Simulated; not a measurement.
# The cost of calculations on VHF3

VHF3 has 5 atoms, and is taken here with a charge of +1 and with spin multiplicity 1. A run at the PBE0-D4/def2-TZVP level (144 basis functions) needed 1.0 s, on 4 threads of an Arm Neoverse V2, building on an earlier run.

Neighbour distances: V–F 1.71 to 1.73 Å, V–H 1.60 Å. Single points, computed with an electronic-structure code. Settings: def2-TZVP (144 functions); no search from other starts; started from an earlier run. Each one ran with 4 threads of an Arm Neoverse V2.

| Method | Energy (hartree) | HOMO–LUMO gap (eV) | Wall time |
| --- | --- | --- | --- |
| PBE-D4 | −1243.56810 | 2.85 | 0.75 s |
| r²SCAN-D4 | −1243.90083 | 3.33 | 1.8 s |
| PBE0-D4 | −1243.51097 | 5.80 | 1.0 s |

No ratio to PBE-D4 is drawn for r²SCAN-D4 or PBE0-D4, because of a start from an earlier run.

The PBE0-D4 run was launched with `dft run in.yaml --threads 4 --pin off --events-out ev --progress --plain --max-ram 3916MiB`.

Times are wall-clock times, each measured once on a shared host, where other jobs can slow it. The times of the program are those of a development build of December 2026. Results belong to these settings; their convergence is not shown here.
